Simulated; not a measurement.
How long does r²SCAN take for BSi2H4Cl?

BSi2H4Cl (SMILES [SiH3]B[Si]Cl) has 8 atoms, and is taken here as neutral and with spin multiplicity 1. A run at the r²SCAN-D4/def2-SVP level (88 basis functions) took 1.4 s, on 1 thread of an Intel Xeon 6975P-C (Granite Rapids). Every run below took under ten seconds.

Neighbour distances: Si–Cl 2.03 Å, B–Si 1.82 to 1.97 Å, Si–H 1.48 Å, B–H 1.18 Å. Single points, run with an electronic-structure code. Hardware for each run: 1 thread of an Intel Xeon 6975P-C (Granite Rapids).

Method     Basis                    Energy (hartree)  HOMO–LUMO gap (eV)  Wall time  Notes
r²SCAN-D4  def2-SVP (88 functions)  −1065.91996       1.72                1.4 s      no search from other starts
HF         STO-3G (36 functions)    −1052.39183       –                   0.16 s

No ratio is drawn from the two times, since the runs differ in settings.

The r²SCAN-D4/def2-SVP run was launched with:
    dft run input.yaml --threads 1 --pin off --max-ram 2610MiB --events-out events.jsonl --progress --plain --runs-dir runs

Each time is the wall time of a single run on a shared host, where other jobs can slow it. The program was a development build of December 2026, and later builds may differ in speed. Unless noted, its times include a search for a lower state from other starts. The results hold for the settings shown, and need not be converged.
